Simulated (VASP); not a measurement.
# Ba2SrV2O8: results and run times by method

The system is a crystal of composition Ba2SrV2O8. A run at the r²SCAN level (13 atoms, 5×5×5 k mesh) finished in 36 min in VASP, with 1 MPI rank on an AMD EPYC 7R13 (Zen 3).

Cell: 13 atoms, space group R3m, edges of 7.820 Å, angles of 43.9°, 16.07 Å³ per atom. Single points with forces, stress and field gradients, computed with VASP 6.6.1. Settings: a 5×5×5 k mesh; no spin polarisation.
- PBE (plane waves to 520 eV with PAW (Ba_sv, O, Sr_sv, V_sv)): 7.7 min with 1 MPI rank on an Intel Xeon Platinum 8488C (Sapphire Rapids); gap 3.50 eV, pressure −2.5 GPa, largest force 0.685 eV/Å
- r²SCAN (plane waves to 580 eV with PAW (Ba_sv, O, Sr_sv, V_sv)): 36 min with 1 MPI rank on an AMD EPYC 7R13 (Zen 3); gap 3.88 eV, pressure −5.5 GPa, largest force 1.029 eV/Å

No cost ratio is given, since the runs differ in hardware and settings. The forces show that the atoms are well away from equilibrium. The time of r²SCAN includes a first step with PBE, which took 8.9 min.

Each step of the r²SCAN run was launched with `mpirun -np 1 vasp_std > vasp.out`.

Each time is the wall time of a single run on a shared host, where other jobs can slow it. Gaps are read on the k mesh, which can miss the band edges. The results hold for the settings shown, and need not be converged.
